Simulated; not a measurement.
# Timings for C6H5FO: r²SCAN, CCSD(T) and more

C6H5FO (SMILES C=Cc1cc(F)co1) has 13 atoms, and is taken here as neutral and with spin multiplicity 1. A run at the CCSD(T)/def2-SVP level (137 basis functions) finished in 88 s, on 2 threads of an Intel Xeon at 2.5 GHz (Skylake/Cascade Lake). Every run below took under five minutes.

Neighbour distances: C–F 1.32 Å, C–O 1.35 Å, C–C 1.34 to 1.44 Å, C–H 1.09 Å. Single points, run with an electronic-structure code. Each run used 2 threads of an Intel Xeon at 2.5 GHz (Skylake/Cascade Lake).
- MP2 (def2-TZVPP, 318 functions; 8 frozen orbitals): 41 s; energy −405.93625 hartree, correlation energy −1.41836 hartree
- CCSD(T) (def2-SVP, 137 functions; 8 frozen orbitals): 88 s; energy −405.27389 hartree, correlation energy −1.22571 hartree

No cost ratio is given, since the runs differ in settings.

Another geometry was used too. Neighbour distances: C–F 1.34 Å, C–O 1.34 to 1.35 Å, C–C 1.33 to 1.44 Å, C–H 1.07 to 1.08 Å. Single point, run with an electronic-structure code. Settings: def2-SVP (137 functions); no search from other starts. r²SCAN-D4 took 5.4 s on 2 threads of an Intel Xeon at 2.5 GHz (Skylake/Cascade Lake). Result: energy −406.13902 hartree, HOMO–LUMO gap 3.64 eV.

The CCSD(T)/def2-SVP run was launched with `dft run input.yaml --threads 2 --pin off --max-ram 5220MiB --events-out events.jsonl --progress --plain --runs-dir runs`.

Each time is the wall time of a single run on a host shared with other jobs, which makes it rough. The program was a development build of December 2026, and later builds may differ in speed. Unless noted, its times include a search for a lower state from other starts. The results hold for the settings shown, and need not be converged.
